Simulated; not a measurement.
# Timings for W14Ge: LDA, r²SCAN and more

The system is a supercell of composition W14Ge. A run at the r²SCAN level (15 atoms, 3×3×3 k mesh) finished in 25 s, on one NVIDIA H100 GPU and 2 threads of an AMD EPYC 7R13 (Zen 3). Every run below took under a minute.

Cell: 15 atoms, edges of 6.368 Å, angles of 90°, 17.22 Å³ per atom. Single points with forces, run with an electronic-structure code. Settings: a 3×3×3 k mesh; no spin polarisation. Each one ran with one NVIDIA H100 GPU and 2 threads of an AMD EPYC 7R13 (Zen 3).
- LDA (plane waves to 420 eV with PAW (an earlier set)): 19 s; no gap, largest force 0.217 eV/Å
- PBEsol (plane waves to 420 eV with PAW (an earlier set)): 17 s; no gap, largest force 0.117 eV/Å
- r²SCAN (plane waves to 500 eV with PAW (an earlier set)): 25 s; no gap, largest force 0.134 eV/Å

No ratio to LDA is drawn for r²SCAN, since the runs differ in settings.

Each time is the wall time of a single run on a shared host, where other jobs can slow it. Other jobs may have used the GPU too. The times of the program are those of a development build of December 2026. The results hold for the settings shown, and need not be converged.
